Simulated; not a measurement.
# The cost of calculations on C4H7FSe

C4H7FSe (SMILES CC#CCF.[SeH2]) has 13 atoms, and is taken here as neutral and with spin multiplicity 1. A run at the r²SCAN-D4/def2-SVP level (137 basis functions) took 1.7 s, on 4 threads of an Arm Neoverse V1. Every run below took under ten seconds.

Neighbour distances: C–F 1.39 Å, C–C 1.20 to 1.45 Å, Se–H 1.42 to 1.43 Å, C–H 1.09 to 1.10 Å. No bond of normal length joins C4H5F and H2Se, which come within 2.30 Å. Single points, computed with an electronic-structure code. Each run used 4 threads of an Arm Neoverse V1.

| Method | Basis | Energy (hartree) | Wall time | Notes |
| --- | --- | --- | --- | --- |
| r²SCAN-D4 | def2-SVP (137 functions) | −2657.31684 | 1.7 s | no search from other starts |
| HF | STO-3G (50 functions) | −2625.16986 | 0.18 s |  |

No cost ratio is given, since the runs differ in settings.

The r²SCAN-D4/def2-SVP run was launched with `dft run input.yaml --threads 4 --pin off --max-ram 7830MiB --events-out events.jsonl --progress --plain --runs-dir runs`.

Times are wall-clock times, each measured once on a shared host, where other jobs can slow it. The program was a development build of December 2026, and later builds may differ in speed. Unless noted, its times include a search for a lower state from other starts. Results belong to these settings; their convergence is not shown here.
